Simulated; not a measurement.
# CF2SiTe: results and run times by method

CF2SiTe (SMILES F[Si](F)=C=[Te]) has 5 atoms, and is taken here as neutral and with spin multiplicity 3, which need not be its ground state. A run at the MP2/def2-TZVPP level (185 basis functions) needed 46 s, on 1 thread of an Arm Neoverse V2.

Neighbour distances: C–Te 1.95 Å, Si–F 1.60 to 1.61 Å, Si–C 1.69 Å. Single points, computed with an electronic-structure code. Settings: unrestricted; core potential. Each one ran with 1 thread of an Arm Neoverse V2.

| Method | Basis | Energy (hartree) | Correlation energy (hartree) | Dipole (D) | Wall time | Notes |
| --- | --- | --- | --- | --- | --- | --- |
| PBE0 | def2-TZVPD (219 functions) | −795.08863 | – | 0.76 | 27 s | also forces |
| MP2 | def2-TZVPP (185 functions) | −793.99778 | −1.18348 | – | 46 s | 12 frozen orbitals |
| CCSD(T) | def2-SVP (86 functions) | −793.09680 | −0.71448 | – | 55 s | 12 frozen orbitals |

No ratio to PBE0/def2-TZVPD is drawn for MP2/def2-TZVPP or CCSD(T)/def2-SVP, since the runs differ in settings.

The MP2/def2-TZVPP run was launched with `dft run input.yaml --threads 1 --pin off --max-ram 2610MiB --events-out events.jsonl --progress --plain --runs-dir runs`.

Times are wall-clock times, each measured once on a shared host, where other jobs can slow it. The times of the program are those of a development build of December 2026. Unless noted, its times include a search for a lower state from other starts. Results belong to these settings; their convergence is not shown here.
